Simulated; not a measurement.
# Timings for CH4CuGaOSi: HF and r²SCAN

CH4CuGaOSi has 9 atoms, and is taken here as neutral and with spin multiplicity 1. A run at the r²SCAN-D4/def2-SVP level (129 basis functions) finished in 3.9 s, on 2 threads of an Arm Neoverse V1.

Neighbour distances include: Cu–Si 2.26 Å, Ga–O 1.74 Å, Si–C 1.94 Å, C–O 1.42 Å. Single points, computed with an electronic-structure code. Each one ran with 2 threads of an Arm Neoverse V1.

| Method | Basis | Energy (hartree) | Wall time | Notes |
| --- | --- | --- | --- | --- |
| r²SCAN-D4 | def2-SVP (129 functions) | −3969.78832 | 3.9 s | no search from other starts |
| HF | STO-3G (59 functions) | −3920.30874 | 4.5 s |  |

No cost ratio is given, since the runs differ in settings.

The r²SCAN-D4/def2-SVP run was launched with `dft run input.yaml --threads 2 --pin off --max-ram 4350MiB --events-out events.jsonl --progress --plain --runs-dir runs`.

Each time is the wall time of a single run on a shared host, where other jobs can slow it. The times of the program are those of a development build of December 2026. Unless noted, its times include a search for a lower state from other starts. Results belong to these settings; their convergence is not shown here.
